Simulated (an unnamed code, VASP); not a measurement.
# B32N33: PBEsol and HSE06

The system is a supercell of composition B32N33. A run at the HSE06 level (65 atoms, 1×1×1 shifted k mesh) finished in 9.4 s in the unnamed code, on one NVIDIA GB200 GPU and 8 threads of an Arm Neoverse V2.

Cell: 65 atoms, edges of 7.212 Å, angles of 90°, 5.77 Å³ per atom. Single point with forces, populations and analysis of states, computed with the unnamed code. Settings: plane waves to 420 eV with PAW; a 1×1×1 shifted k mesh; spin-polarised; symmetry off. HSE06 took 9.4 s on one NVIDIA GB200 GPU and 8 threads of an Arm Neoverse V2. Result: gap 2.06 eV, largest force 0.765 eV/Å, net moment 1.00 μB.

The forces show that the atoms are well away from equilibrium.

Starting cell: 65 atoms, edges of 7.212 Å, angles of 90°, 5.77 Å³ per atom. Its atoms' positions may differ from those above. Relaxation of the atoms, run with VASP 6.6.1. Further output: populations. Settings: plane waves to 520 eV with PAW (B, N); a 1×1×1 shifted k mesh; spin-polarised; symmetry off; PBEsol. Result: gap 0.95 eV, net moment 3.00 μB.

The HSE06 run was launched with `dft run in.yaml --threads 8 --pin off --max-ram 118750MiB --runs-dir r --events-out ev --progress --plain --backend cuda --devices 0, --max-vram 170GiB`.

Each time is the wall time of a single run on a shared host, where other jobs can slow it. Other jobs may have used the GPU too. The times of the unnamed code are those of a development build of December 2026. With spin, its times can include a search for a lower state. Gaps lie between the cell's highest filled and lowest empty level on the k mesh. The 1×1×1 mesh is coarse, and a denser one would cost more. The results hold for the settings shown, and need not be converged.
